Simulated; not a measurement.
# The cost of calculations on CB8

CB8 has 9 atoms, and is taken here as neutral and with spin multiplicity 1. A run at the CCSD(T)/def2-TZVPP level (279 basis functions) needed 15 s, on one NVIDIA H100 GPU and 2 threads of an AMD EPYC 7R13 (Zen 3), building on an earlier run. Every run below took under a minute.

Neighbour distances: B–C 1.40 to 1.73 Å, B–B 1.52 to 2.09 Å. Single points, run with an electronic-structure code. Settings: no search from other starts.

| Method | Basis | Energy (hartree) | Correlation energy (hartree) | HOMO–LUMO gap (eV) | Wall time | Hardware | Notes |
| --- | --- | --- | --- | --- | --- | --- | --- |
| LDA | def2-TZVP (279 functions) | −234.20144 | – | 2.49 | 6.0 s | 1 × NVIDIA H100 + 2 threads, AMD EPYC 7R13 (Zen 3) | started from an earlier run |
| PBE-D4 | def2-TZVP (279 functions) | −236.38950 | – | 2.51 | 4.7 s | 1 × NVIDIA H100 + 2 threads, AMD EPYC 7R13 (Zen 3) | started from an earlier run |
| r²SCAN-D4 | def2-TZVP (279 functions) | −236.58718 | – | 2.80 | 6.0 s | 1 × NVIDIA H100 + 2 threads, AMD EPYC 7R13 (Zen 3) | started from an earlier run |
| HF | 6-31G (81 functions) | −234.90420 | – | 8.32 | 0.90 s | 2 threads, AMD EPYC 7R13 (Zen 3) |  |
| B3LYP-D4 | 6-31G (81 functions) | −236.60851 | – | 3.74 | 1.4 s | 2 threads, AMD EPYC 7R13 (Zen 3) |  |
| PBE0-D4 | def2-TZVP (279 functions) | −236.41052 | – | 4.01 | 6.0 s | 1 × NVIDIA H100 + 2 threads, AMD EPYC 7R13 (Zen 3) | started from an earlier run |
| ωB97M-V | def2-TZVP (279 functions) | −236.62796 | – | 7.48 | 9.5 s | 1 × NVIDIA H100 + 2 threads, AMD EPYC 7R13 (Zen 3) | started from an earlier run |
| MP2 | def2-TZVP (279 functions) | −236.01114 | −0.92909 | – | 6.5 s | 1 × NVIDIA H100 + 2 threads, AMD EPYC 7R13 (Zen 3) | 9 frozen orbitals; started from an earlier run |
| RPA@PBE | def2-TZVP (279 functions) | −236.47547 | −1.45743 | – | 8.0 s | 1 × NVIDIA H100 + 2 threads, AMD EPYC 7R13 (Zen 3) | 9 frozen orbitals; started from an earlier run |
| CCSD(T) | def2-TZVPP (279 functions) | −236.07562 | −0.99357 | – | 15 s | 1 × NVIDIA H100 + 2 threads, AMD EPYC 7R13 (Zen 3) | 9 frozen orbitals; started from an earlier run |

No ratio to PBE-D4/def2-TZVP is drawn for the higher levels, because of different hardware or settings or a start from an earlier run.

The CCSD(T)/def2-TZVPP run was launched with `dft run in.yaml --threads 2 --pin off --events-out ev --progress --plain --max-ram 32768MiB --backend cuda --devices 0, --max-vram 18GiB`.

Times are wall-clock times, each measured once on a host shared with other jobs, which makes it rough. Other jobs may have used the GPU too. The program was a development build of December 2026, and later builds may differ in speed. Results belong to these settings; their convergence is not shown here.
